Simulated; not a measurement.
# Li11F11: results and run times by method

Li11F11 has 22 atoms, and is taken here with a charge of +1 and with spin multiplicity 2. A run at the PBE0-D4/def2-SVP level (253 basis functions) needed 42 s, on 4 threads of an Arm Neoverse V2, building on an earlier run. Every run below took under a minute.

Neighbour distances: Li–F 1.75 to 1.86 Å, Li–Li 2.49 to 3.17 Å. Single points, computed with an electronic-structure code. Settings: def2-SVP (253 functions); unrestricted; no search from other starts; started from an earlier run. Each run used 4 threads of an Arm Neoverse V2.

| Method | Energy (hartree) | Wall time |
| --- | --- | --- |
| PBE-D4 | −1180.06406 | 29 s |
| PBE0-D4 | −1180.06434 | 42 s |

No ratio is drawn from the two times, because of a start from an earlier run.

The PBE0-D4 run was launched with `dft run in.yaml --threads 4 --pin off --events-out ev --progress --plain --max-ram 6963MiB`.

Each time is the wall time of a single run on a host shared with other jobs, which makes it rough. The times of the program are those of a development build of December 2026. The results hold for the settings shown, and need not be converged.
